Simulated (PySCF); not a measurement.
How long does B3LYP take for C10H10BNO3S?

C10H10BNO3S (SMILES O=C1O[B-]2(O)c3ccccc3C3SCC1[NH+]32) has 26 atoms, and is taken here as neutral and with spin multiplicity 1. An NMR calculation at the B3LYP/pcSseg-1 level (329 basis functions) needed 3.2 min in PySCF, on 1 thread of an Intel Xeon Platinum 8375C (Ice Lake).

Neighbour distances include: C–S 1.81 to 1.84 Å, C–O 1.20 to 1.30 Å, B–O 1.38 to 1.48 Å, C–N 1.46 to 1.47 Å. NMR calculations, computed with PySCF 2.14.0 (with in-house routines). Settings: pcSseg-1 (329 functions); density fitting. Each run used 1 thread of an Intel Xeon Platinum 8375C (Ice Lake).

Method  Mean C shielding (ppm)  Mean H shielding (ppm)  HOMO–LUMO gap (eV)  Wall time
PBE     64.2                    26.41                   4.24                3.4 min
B3LYP   61.7                    26.66                   5.92                3.2 min
PBE0    67.8                    26.47                   6.34                2.7 min

With matching settings and hardware, PBE0 took about 0.81 times as long as PBE. A ratio under one can come from fewer iterations or a quieter host. No ratio to PBE is drawn for B3LYP, because of possibly different loads on the hosts. A busy host probably lengthened the run of B3LYP.

Each time is the wall time of a single run on a shared host, where other jobs can slow it. Results belong to these settings; their convergence is not shown here.
